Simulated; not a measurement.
# What BLYP and CCSD(T) cost for C3H8SSi

C3H8SSi (SMILES CC[Si]SC) has 13 atoms, and is taken here as neutral and with spin multiplicity 1. A run at the CCSD(T)/def2-TZVPP level (289 basis functions) needed 3.3 min, on 4 threads of an Arm Neoverse V2. Every run below took under five minutes.

Neighbour distances include: Si–S 2.12 Å, C–S 1.82 Å, Si–C 1.91 Å, C–C 1.53 Å. Single points, run with an electronic-structure code. Each run used 4 threads of an Arm Neoverse V2.

| Method | Basis | Energy (hartree) | Correlation energy (hartree) | HOMO–LUMO gap (eV) | Dipole (D) | Wall time | Notes |
| --- | --- | --- | --- | --- | --- | --- | --- |
| BLYP-D4 | def2-TZVPP (289 functions) | −806.82377 | – | 2.59 | – | 2.5 s |  |
| revPBE-D4 | def2-TZVPP (289 functions) | −806.74086 | – | 2.58 | – | 2.4 s |  |
| B97M-V | def2-TZVPP (289 functions) | −806.70300 | – | 2.96 | – | 9.5 s |  |
| r²SCAN-D4 | def2-TZVPP (289 functions) | −806.74429 | – | 2.83 | 2.88 | 5.5 s | also forces |
| HSE06-D4 | def2-TZVPP (289 functions) | −806.45183 | – | 3.60 | – | 3.6 s |  |
| PBE0-D4 | def2-TZVPP (289 functions) | −806.47391 | – | 4.36 | – | 3.3 s |  |
| r²SCAN0-D4 | def2-TZVPP (289 functions) | −806.72655 | – | 4.53 | – | 5.5 s |  |
| B2PLYP | def2-TZVPP (289 functions) | −806.50765 | – | – | – | 6.5 s | 13 frozen orbitals |
| MP2 | def2-QZVPP (551 functions) | −805.66797 | −0.86924 | – | – | 31 s | 13 frozen orbitals |
| RPA@PBE | def2-TZVPP (289 functions) | −806.11494 | −1.40040 | – | – | 6.0 s | 13 frozen orbitals |
| CCSD(T) | def2-TZVPP (289 functions) | −805.68734 | −0.91391 | – | – | 3.3 min | 13 frozen orbitals |
| CCSDT | STO-3G (41 functions) | −795.93143 | −0.28733 | – | – | 3.7 s | 13 frozen orbitals |

With matching settings and hardware, B2PLYP/def2-TZVPP took about 2.7 times as long as BLYP-D4/def2-TZVPP, RPA@PBE/def2-TZVPP about 2.5 times and CCSD(T)/def2-TZVPP about 80 times. No ratio to BLYP-D4/def2-TZVPP is drawn for r²SCAN-D4/def2-TZVPP, MP2/def2-QZVPP or CCSDT/STO-3G, since the runs differ in settings.

The CCSD(T)/def2-TZVPP run was launched with `dft run in.yaml --threads 4 --pin off --events-out ev --progress --plain --max-ram 10444MiB`.

Times are wall-clock times, each measured once on a host shared with other jobs, which makes it rough. The program was a development build of December 2026, and later builds may differ in speed. Unless noted, its times include a search for a lower state from other starts. Results belong to these settings; their convergence is not shown here.
